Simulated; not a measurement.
# How long does r²SCAN take for Ti3Al5?

The system is a crystal of composition Ti3Al5. A relaxation of cell and atoms at the r²SCAN level (8 atoms, 10×10×6 k mesh) finished in 6.5 min, on 2 threads of an AMD EPYC (Zen 3). Every run below took under ten minutes.

Starting cell: 8 atoms, space group Pmmm, edges of 3.901, 4.014 and 8.083 Å, angles of 90°, 15.82 Å³ per atom. Relaxations of cell and atoms, run with an electronic-structure code. Settings: a 10×10×6 k mesh; no spin polarisation. Each one ran with 2 threads of an AMD EPYC (Zen 3).
- LDA (plane waves to 420 eV with PAW): 4.1 min; relaxed volume 15.20 Å³/atom, no gap
- PBE (plane waves to 420 eV with PAW): 3.4 min; relaxed volume 16.07 Å³/atom, no gap
- r²SCAN (plane waves to 500 eV with PAW; also fields on a grid): 6.5 min; relaxed volume 15.83 Å³/atom, no gap

No ratio to PBE is drawn for r²SCAN, since the runs differ in settings.

The r²SCAN run was launched with `dft run input.yaml --threads 2 --pin off --max-ram 5120MiB --backend cpu --events-out ev --progress --plain --runs-dir out`.

Times are wall-clock times, each measured once on a host shared with other jobs, which makes it rough. The times of the program are those of a development build of December 2026. The results hold for the settings shown, and need not be converged.
